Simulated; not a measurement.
# Timings for WNH3: PBE, CCSDT(Q) and more

WNH3 has 5 atoms, and is taken here as neutral and with spin multiplicity 1. A run at the CCSDT(Q)/def2-SVP level (61 basis functions) needed 2.0 min, on 1 thread of an Arm Neoverse V2. Every run below took under five minutes.

Neighbour distances: W–N 2.10 Å, N–H 1.02 Å. Single points, run with an electronic-structure code. Settings: def2-SVP (61 functions); core potential. Each one ran with 1 thread of an Arm Neoverse V2.

| Method | Energy (hartree) | Correlation energy (hartree) | Dipole (D) | Wall time | Notes |
| --- | --- | --- | --- | --- | --- |
| PBE | −123.38282 | – | – | 55 s | unrestricted |
| B97M-V | −123.39644 | – | – | 4.6 min | unrestricted |
| r²SCAN | −123.42461 | – | 4.65 | 3.3 min | unrestricted; also forces |
| HF | −122.40812 | – | – | 7.0 s | unrestricted |
| B3LYP | −123.45134 | – | – | 24 s | unrestricted |
| PBE0 | −123.34283 | – | 4.62 | 51 s | unrestricted; also forces |
| r²SCAN0 | −123.36673 | – | – | 1.7 min | unrestricted |
| B2PLYP | −123.15128 | – | – | 57 s | 5 frozen orbitals; unrestricted |
| RPA@PBE | −122.88017 | −0.50171 | – | 81 s | 5 frozen orbitals; unrestricted |
| SC-NEVPT2(8,8) | −122.65119 | – | – | 15 s | frozen core |
| CCSD(T) | −122.70079 | −0.33901 | – | 40 s | 5 frozen orbitals; also forces |
| CCSDT(Q) | −122.70554 | −0.34376 | – | 2.0 min | 5 frozen orbitals |

On like hardware and at like settings, CCSDT(Q) took about 7.9 times as long as SC-NEVPT2(8,8). No ratio to SC-NEVPT2(8,8) is drawn for CCSD(T), since the runs differ in settings. ⟨S²⟩ of the unrestricted determinant reaches 2.07, against 0.00 for a pure spin state. CCSDT(Q) lies 4.75 millihartree below CCSD(T).

The CCSDT(Q) run was launched with `dft run in.yaml --threads 1 --pin off --events-out ev --progress --plain --max-ram 2393MiB`.

Each time is the wall time of a single run on a host shared with other jobs, which makes it rough. The program was a development build of December 2026, and later builds may differ in speed. Unless noted, its times include a search for a lower state from other starts. The results hold for the settings shown, and need not be converged.
